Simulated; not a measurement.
# CH7NSi: results and run times by method

CH7NSi (SMILES [NH3+]C[SiH2]) has 10 atoms, and is taken here with a charge of +1 and with spin multiplicity 2. A run at the r²SCAN-D4/def2-SVP level (81 basis functions) took 1.6 s, on 2 threads of an Intel Xeon Platinum 8375C (Ice Lake). Every run below took under ten seconds.

Neighbour distances include: Si–C 1.94 Å, C–N 1.51 Å, Si–H 1.45 Å, N–H 1.03 Å. Single points, run with an electronic-structure code. Settings: unrestricted. Hardware for each run: 2 threads of an Intel Xeon Platinum 8375C (Ice Lake).
- r²SCAN-D4 (def2-SVP, 81 functions; no search from other starts): 1.6 s; energy −386.00318 hartree
- HF (STO-3G, 26 functions): 0.12 s; energy −380.61420 hartree

No cost ratio is given, since the runs differ in settings.

The r²SCAN-D4/def2-SVP run was launched with `dft run input.yaml --threads 2 --pin off --max-ram 4350MiB --events-out events.jsonl --progress --plain --runs-dir runs`.

Each time is the wall time of a single run on a shared host, where other jobs can slow it. The program was a development build of December 2026, and later builds may differ in speed. Unless noted, its times include a search for a lower state from other starts. The results hold for the settings shown, and need not be converged.
